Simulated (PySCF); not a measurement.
# C3F4O2: results and run times by method

C3F4O2 (SMILES O=C=C(F)OC(F)(F)F) has 9 atoms, and is taken here as neutral and with spin multiplicity 1. An NMR calculation at the PBE0/pcSseg-1 level (153 basis functions) took 16 s in PySCF, on 1 thread of an Arm Neoverse V1. Every run below took under a minute.

Neighbour distances: C–F 1.32 to 1.35 Å, C–O 1.16 to 1.38 Å, C–C 1.32 Å. NMR calculations, run with PySCF 2.14.0 (with in-house routines). Settings: pcSseg-1 (153 functions); density fitting. Each one ran with 1 thread of an Arm Neoverse V1.

| Method | Mean C shielding (ppm) | HOMO–LUMO gap (eV) | Wall time | Notes |
| --- | --- | --- | --- | --- |
| BLYP | −13.9 | 2.25 | 20 s |  |
| PBE0 | 1.0 | 4.72 | 16 s | also field gradients and a triplet excitation |

No ratio is drawn from the two times, since the runs differ in settings.

Times are wall-clock times, each measured once on a shared host, where other jobs can slow it. Results belong to these settings; their convergence is not shown here.
